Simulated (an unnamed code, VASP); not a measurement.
Timings for SnSiHCl: PBE, HSE06 and more

The system is a slab of composition SnSiHCl. A run at the HSE06 level (4 atoms, 6×6×1 k mesh) needed 2.6 min in the unnamed code, on 4 threads of an Arm Neoverse V1.

Cell: 4 atoms, edges of 4.319, 4.319 and 32.853 Å, angles of 90°, 90° and 120°. Single points with forces, stress and bands on a path, computed with the unnamed code. Settings: no spin polarisation. Hardware for each run: 4 threads of an Arm Neoverse V1.

Method  Basis        k mesh   Gap (eV)  Largest force (eV/Å)  Wall time  Notes
PBE     PAW, 420 eV  12×12×1  1.04      0.266                 12 s
r²SCAN  PAW, 500 eV  12×12×1  1.31      0.002                 20 s
HSE06   PAW, 420 eV  6×6×1    1.72      0.086                 2.6 min    also fields on a grid
PBE0    PAW, 420 eV  6×6×1    2.34      0.096                 2.6 min    also fields on a grid

No ratio to PBE is drawn for r²SCAN, HSE06 or PBE0, since the runs differ in settings.

The cell is the same as above. Single points with forces and stress, run with VASP 6.6.1. Settings: no spin polarisation.

Method  Basis                          k mesh   Gap (eV)  Largest force (eV/Å)  Hardware                                               Notes
PBE     PAW (Cl, H, Si, Sn_d), 400 eV  12×12×1  1.04      0.241                 1 MPI rank, Intel Xeon                                 also fields on a grid
r²SCAN  PAW (Cl, H, Si, Sn_d), 440 eV  12×12×1  1.31      0.018                 1 MPI rank, Intel Xeon
HSE06   PAW (Cl, H, Si, Sn_d), 400 eV  6×6×1    1.72      0.102                 1 MPI rank, Intel Xeon Platinum 8259CL (Cascade Lake)

The starting cell is the same as above. Relaxation of the atoms and part of the cell, computed with the unnamed code. Settings: plane waves to 420 eV with PAW; a 6×6×1 k mesh; no spin polarisation. HSE06 took 6.0 min on 4 threads of an Arm Neoverse V1. Result: gap 1.72 eV.

Another structure of this composition, at the start: 4 atoms, edges of 4.365, 4.365 and 32.853 Å, angles of 90°, 90° and 120°. Relaxations of the atoms and part of the cell, run with the unnamed code. Settings: a 6×6×1 k mesh; no spin polarisation. Each one ran with 4 threads of an Arm Neoverse V1.

Method  Basis        Gap (eV)  Wall time
LDA     PAW, 420 eV  1.03      14 s
r²SCAN  PAW, 500 eV  1.31      42 s

No ratio is drawn from the two times, since the runs differ in settings.

The HSE06 (unnamed code, single point) run was launched with:
    dft run input.yaml --threads 4 --pin off --max-ram 5529MiB --backend cpu --events-out ev --progress --plain --runs-dir out

Each time is the wall time of a single run on a shared host, where other jobs can slow it. The times of the unnamed code are those of a development build of December 2026. Gaps lie between the cell's highest filled and lowest empty level on the k mesh. Results belong to these settings; their convergence is not shown here.
